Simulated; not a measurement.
BHCl2: results and run times by method

BHCl2 has 4 atoms, and is taken here with a charge of +1 and with spin multiplicity 4, which need not be its ground state. A run at the CCSDT(Q)/cc-pVDZ level (55 basis functions) took 1.8 min, on 1 thread of an Arm Neoverse V2. Every run below took under five minutes.

Neighbour distances: B–Cl 1.74 Å, B–H 1.27 Å. Single points, computed with an electronic-structure code. Settings: cc-pVDZ (55 functions); unrestricted. Hardware for each run: 1 thread of an Arm Neoverse V2.

Method    Energy (hartree)  Correlation energy (hartree)  Wall time  Notes
PBE       −944.90687        –                             6.5 s
r²SCAN    −945.23868        –                             32 s
HF        −943.75076        –                             1.0 s
B3LYP     −945.34131        –                             5.5 s
PBE0      −944.97265        –                             3.3 s
ωB97M-V   −945.23580        –                             13 s
B2PLYP    −944.98136        –                             4.0 s      11 frozen orbitals
RPA@PBE   −944.29711        −0.62297                      11 s       11 frozen orbitals
CCSD(T)   −944.12038        −0.36962                      13 s       11 frozen orbitals
CCSDT(Q)  −944.12293        −0.37217                      1.8 min    11 frozen orbitals

No ratio to PBE is drawn for the higher levels, because of searches for a lower state. CCSDT(Q) lies 2.55 millihartree below CCSD(T).

The CCSDT(Q) run was launched with:
    dft run in.yaml --threads 1 --pin off --events-out ev --progress --plain --max-ram 2393MiB

Each time is the wall time of a single run on a shared host, where other jobs can slow it. The times of the program are those of a development build of December 2026. Unless noted, its times include a search for a lower state from other starts. The results hold for the settings shown, and need not be converged.
